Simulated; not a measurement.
# The cost of calculations on Sb2P2

Sb2P2 has 4 atoms, and is taken here as neutral and with spin multiplicity 1. A run at the CCSD(T)/def2-TZVPP level (184 basis functions) took 36 s, on 4 threads of an Intel Xeon at 2.5 GHz, building on an earlier run. Every run below took under a minute.

Neighbour distances: Sb–Sb 2.81 Å, Sb–P 2.55 Å, P–P 2.24 Å. Single points, run with an electronic-structure code. Settings: no search from other starts; core potential; started from an earlier run. Each one ran with 4 threads of an Intel Xeon at 2.5 GHz.

| Method | Basis | Energy (hartree) | Correlation energy (hartree) | HOMO–LUMO gap (eV) | Wall time | Notes |
| --- | --- | --- | --- | --- | --- | --- |
| BLYP-D4 | def2-TZVP (174 functions) | −1163.25770 | – | 3.36 | 2.6 s |  |
| PBE-D4 | def2-TZVP (174 functions) | −1163.04018 | – | 3.45 | 2.3 s |  |
| r²SCAN-D4 | def2-TZVP (174 functions) | −1163.47738 | – | 3.77 | 4.9 s |  |
| HF | def2-TZVP (174 functions) | −1160.08321 | – | 9.20 | 4.8 s |  |
| B3LYP-D4 | def2-TZVP (174 functions) | −1163.53370 | – | 4.56 | 4.8 s |  |
| LC-ωPBE | def2-TZVP (174 functions) | −1163.14242 | – | 8.89 | 3.8 s |  |
| PBE0-D4 | def2-TZVP (174 functions) | −1163.10370 | – | 4.95 | 4.4 s |  |
| B2PLYP | def2-TZVP (174 functions) | −1162.67388 | – | – | 19 s | 18 frozen orbitals; also forces |
| MP2 | def2-TZVP (174 functions) | −1161.07688 | −0.99366 | – | 5.5 s | 18 frozen orbitals |
| RPA@PBE | def2-TZVP (174 functions) | −1161.40102 | −1.37086 | – | 6.5 s | 18 frozen orbitals |
| CCSD(T) | def2-TZVPP (184 functions) | −1161.09856 | −1.01523 | – | 36 s | 18 frozen orbitals |

No ratio to PBE-D4/def2-TZVP is drawn for the higher levels, because of different settings or a start from an earlier run.

The CCSD(T)/def2-TZVPP run was launched with `dft run in.yaml --threads 4 --pin off --events-out ev --progress --plain --max-ram 3916MiB`.

Times are wall-clock times, each measured once on a host shared with other jobs, which makes it rough. The program was a development build of December 2026, and later builds may differ in speed. The results hold for the settings shown, and need not be converged.
